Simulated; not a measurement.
Timings for C2NZn: HF and r²SCAN

C2NZn has 4 atoms, and is taken here with a charge of −1 and with spin multiplicity 1. A run at the r²SCAN-D4/def2-SVPD level (94 basis functions) finished in 3.3 s, on 1 thread of an Arm Neoverse V2.

Neighbour distances: Zn–C 2.17 Å, C–N 1.38 Å, C–C 1.45 Å. Single points, run with an electronic-structure code. Each run used 1 thread of an Arm Neoverse V2.

Method     Basis                     Energy (hartree)  Wall time  Notes
r²SCAN-D4  def2-SVPD (94 functions)  −1909.77952       3.3 s      no search from other starts
HF         STO-3G (33 functions)     −1885.43638       1.3 s

No ratio is drawn from the two times, since the runs differ in settings.

The r²SCAN-D4/def2-SVPD run was launched with:
    dft run input.yaml --threads 1 --pin off --max-ram 2610MiB --events-out events.jsonl --progress --plain --runs-dir runs

Each time is the wall time of a single run on a shared host, where other jobs can slow it. The times of the program are those of a development build of December 2026. Unless noted, its times include a search for a lower state from other starts. Results belong to these settings; their convergence is not shown here.
